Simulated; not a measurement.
# The cost of calculations on Y3Au3Sb4

The system is a crystal of composition Y3Au3Sb4. A run at the HSE06 level (20 atoms, 4×4×4 k mesh) needed 14 min, on 6 threads of an Intel Xeon 6975P-C (Granite Rapids).

Cell: 20 atoms, space group I-43d, edges of 8.581 Å, angles of 109.5°, 24.32 Å³ per atom. Single points with forces, stress, DOS, Bader charges, populations and fields on a grid, run with an electronic-structure code. Settings: a 4×4×4 k mesh; no spin polarisation. Hardware for each run: 6 threads of an Intel Xeon 6975P-C (Granite Rapids).
- r²SCAN (plane waves to 500 eV with PAW (an earlier set); also bands on a path): 2.1 min; gap 0.79 eV, pressure 0.0 GPa, largest force 0.001 eV/Å
- HSE06 (plane waves to 420 eV with PAW (an earlier set); also bands on a path): 14 min; gap 0.97 eV, pressure −0.8 GPa, largest force 0.021 eV/Å
- PBE0 (plane waves to 420 eV with PAW (an earlier set)): 5.1 min; gap 1.52 eV, pressure −0.9 GPa, largest force 0.033 eV/Å

No ratio to r²SCAN is drawn for HSE06 or PBE0, since the runs differ in settings.

Starting cell: 20 atoms, space group I-43d, edges of 8.503 Å, angles of 109.5°, 23.66 Å³ per atom. Relaxation of cell and atoms, run with an electronic-structure code. Settings: plane waves to 500 eV with PAW (an earlier set); a 4×4×4 k mesh; no spin polarisation. r²SCAN took 69 s on 6 threads of an Intel Xeon 6975P-C (Granite Rapids). Result: relaxed volume 24.32 Å³/atom, gap 0.79 eV.

The HSE06 run was launched with `dft run input.yaml --threads 6 --pin off --max-ram 14336MiB --backend cpu --events-out ev --progress --plain --runs-dir out`.

Times are wall-clock times, each measured once on a shared host, where other jobs can slow it. The times of the program are those of a development build of December 2026. Gaps are read on the k mesh, which can miss the band edges. The results hold for the settings shown, and need not be converged.
